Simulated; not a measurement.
# How long does HSE06 take for Ti35ZnO72?

The system is a supercell of composition Ti35ZnO72. A relaxation of the atoms at the HSE06 level (108 atoms, 1×1×1 shifted k mesh) needed 5.8 min, on one NVIDIA GB300 GPU and 8 threads of an Arm Neoverse V2. Every run below took under ten minutes.

Starting cell: 108 atoms, edges of 11.311, 11.311 and 9.548 Å, angles of 90°, 11.31 Å³ per atom. Relaxation of the atoms, run with an electronic-structure code. Further output: populations and analysis of states. Settings: plane waves to 420 eV with PAW; a 1×1×1 shifted k mesh; no spin polarisation; symmetry off. HSE06 took 5.8 min on one NVIDIA GB300 GPU and 8 threads of an Arm Neoverse V2. Result: gap 0.45 eV.

At one k point in this cell, the results of HSE06 may be off.

Starting cell: 108 atoms, edges of 11.311, 11.311 and 9.548 Å, angles of 90°, 11.31 Å³ per atom. Its atoms' positions may differ from those above. Relaxation of the atoms, computed with an electronic-structure code. Further output: populations. Settings: plane waves to 420 eV with PAW; a 1×1×1 shifted k mesh; no spin polarisation; symmetry off. PBEsol took 32 s on one NVIDIA GB300 GPU and 8 threads of an Arm Neoverse V2. Result: gap 0.05 eV.

The HSE06 run was launched with `dft run in.yaml --threads 8 --pin off --max-ram 118750MiB --runs-dir r --events-out ev --progress --plain --backend cuda --devices 0,`.

Times are wall-clock times, each measured once on a shared host, where other jobs can slow it. Other jobs may have used the GPU too. The program was a development build of December 2026, and later builds may differ in speed. Gaps lie between the cell's highest filled and lowest empty level on the k mesh. Results belong to these settings; their convergence is not shown here.
